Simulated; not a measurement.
NHSeO: results and run times by method

NHSeO (SMILES N#[Se]O) has 4 atoms, and is taken here as neutral and with spin multiplicity 1. A run at the r²SCAN-D4/def2-SVP level (65 basis functions) needed 2.8 s, on 1 thread of an AMD EPYC (Zen 3). Every run below took under ten seconds.

Neighbour distances: Se–O 1.88 Å, N–Se 1.56 Å, O–H 0.96 Å. Single points, computed with an electronic-structure code. Each run used 1 thread of an AMD EPYC (Zen 3).

Method     Basis                    Energy (hartree)  Wall time  Notes
r²SCAN-D4  def2-SVP (65 functions)  −2531.55604       2.8 s      no search from other starts
HF         STO-3G (29 functions)    −2501.53073       0.41 s

No cost ratio is given, since the runs differ in settings.

The r²SCAN-D4/def2-SVP run was launched with:
    dft run input.yaml --threads 1 --pin off --max-ram 2610MiB --events-out events.jsonl --progress --plain --runs-dir runs

Each time is the wall time of a single run on a host shared with other jobs, which makes it rough. The program was a development build of December 2026, and later builds may differ in speed. Unless noted, its times include a search for a lower state from other starts. The results hold for the settings shown, and need not be converged.
